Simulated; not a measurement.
What PBE and CCSD(T) cost for Be3S2

Be3S2 has 5 atoms, and is taken here with a charge of +1 and with spin multiplicity 2. A run at the CCSD(T)/def2-TZVPP level (141 basis functions) took 35 s, on 4 threads of an Arm Neoverse V2, building on an earlier run. Every run below took under a minute.

Neighbour distances: Be–S 1.90 to 1.93 Å, Be–Be 2.05 to 2.21 Å. Single points, run with an electronic-structure code. Settings: unrestricted; no search from other starts; started from an earlier run. Hardware for each run: 4 threads of an Arm Neoverse V2.

Method     Basis                       Energy (hartree)  Correlation energy (hartree)  Wall time  Notes
PBE-D4     def2-TZVP (131 functions)   −840.03027        –                             1.8 s
r²SCAN-D4  def2-TZVP (131 functions)   −840.38178        –                             3.8 s
PBE0-D4    def2-TZVP (131 functions)   −840.10566        –                             1.9 s
CCSD(T)    def2-TZVPP (141 functions)  −839.41092        −0.57818                      35 s       10 frozen orbitals

No ratio to PBE-D4/def2-TZVP is drawn for r²SCAN-D4/def2-TZVP, PBE0-D4/def2-TZVP or CCSD(T)/def2-TZVPP, because of different settings or a start from an earlier run.

The CCSD(T)/def2-TZVPP run was launched with:
    dft run in.yaml --threads 4 --pin off --events-out ev --progress --plain --max-ram 3916MiB

Each time is the wall time of a single run on a host shared with other jobs, which makes it rough. The program was a development build of December 2026, and later builds may differ in speed. The results hold for the settings shown, and need not be converged.
